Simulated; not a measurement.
# What PBE and RPA@PBE cost for GaP

GaP has 2 atoms, and is taken here as neutral and with spin multiplicity 1. A run at the RPA@PBE/aug-cc-pVTZ level (109 basis functions) took 44 s, on 1 thread of an AMD EPYC 7R13 (Zen 3). Every run below took under five minutes.

Neighbour distances: Ga–P 2.13 Å. Single points, run with an electronic-structure code.

| Method | Basis | Energy (hartree) | Correlation energy (hartree) | Wall time | Hardware | Notes |
| --- | --- | --- | --- | --- | --- | --- |
| PBE | aug-cc-pVTZ (109 functions) | −2265.73314 | – | 31 s | 1 thread, AMD EPYC 7R13 (Zen 3) | unrestricted |
| r²SCAN | aug-cc-pVTZ (109 functions) | −2266.14219 | – | 76 s | 1 thread, AMD EPYC 7R13 (Zen 3) | unrestricted |
| HF | aug-cc-pVTZ (109 functions) | −2263.98636 | – | 27 s | 1 thread, AMD EPYC 7R13 (Zen 3) | unrestricted |
| B3LYP | aug-cc-pVTZ (109 functions) | −2266.24952 | – | 55 s | 1 thread, AMD EPYC 7R13 (Zen 3) | unrestricted |
| PBE0 | aug-cc-pVTZ (109 functions) | −2265.79758 | – | 41 s | 1 thread, AMD EPYC 7R13 (Zen 3) | unrestricted |
| ωB97M-V | aug-cc-pVTZ (109 functions) | −2266.05381 | – | 76 s | 1 thread, AMD EPYC 7R13 (Zen 3) | unrestricted |
| B2PLYP | aug-cc-pVTZ (109 functions) | −2265.64394 | – | 48 s | 1 thread, AMD EPYC 7R13 (Zen 3) | 19 frozen orbitals; unrestricted |
| MP2 | def2-QZVPPD (171 functions) | −2264.13140 | −0.19445 | 32 s | 1 thread, Intel Xeon Platinum 8488C (Sapphire Rapids) | 19 frozen orbitals |
| RPA@PBE | aug-cc-pVTZ (109 functions) | −2264.28010 | −0.32650 | 44 s | 1 thread, AMD EPYC 7R13 (Zen 3) | 19 frozen orbitals; unrestricted |

No ratio to PBE/aug-cc-pVTZ is drawn for the higher levels, because of different hardware or settings or searches for a lower state. ⟨S²⟩ of the unrestricted determinant reaches 1.07, against 0.00 for a pure spin state.

The RPA@PBE/aug-cc-pVTZ run was launched with `dft run in.yaml --threads 1 --pin off --events-out ev --progress --plain --max-ram 4096MiB --backend cpu`.

Times are wall-clock times, each measured once on a host shared with other jobs, which makes it rough. The program was a development build of December 2026, and later builds may differ in speed. Unless noted, its times include a search for a lower state from other starts. Results belong to these settings; their convergence is not shown here.
